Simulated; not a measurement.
Timings for MoSi7: PBE and r²SCAN

The system is a crystal of composition MoSi7. A run at the r²SCAN level (8 atoms, 10×10×4 k mesh) finished in 17 s, on 1 thread of an Intel Xeon Platinum 8488C (Sapphire Rapids). Every run below took under a minute.

Cell: 8 atoms, space group P4/mmm, edges of 3.284, 3.284 and 10.560 Å, angles of 90°, 14.23 Å³ per atom. Single points with forces and stress, computed with an electronic-structure code. Settings: no spin polarisation. Each run used 1 thread of an Intel Xeon Platinum 8488C (Sapphire Rapids).

Method  Basis        k mesh   Gap (eV)  Pressure (GPa)  Largest force (eV/Å)  Wall time
PBE     PAW, 420 eV  6×6×2    none      0.3             0.055                 2.5 s
r²SCAN  PAW, 500 eV  10×10×4  none      −3.2            0.201                 17 s

No ratio is drawn from the two times, since the runs differ in settings.

The r²SCAN run was launched with:
    dft run input.yaml --threads 1 --pin off --max-ram 2560MiB --backend cpu --events-out ev --progress --plain --runs-dir out

Times are wall-clock times, each measured once on a shared host, where other jobs can slow it. The program was a development build of December 2026, and later builds may differ in speed. The results hold for the settings shown, and need not be converged.
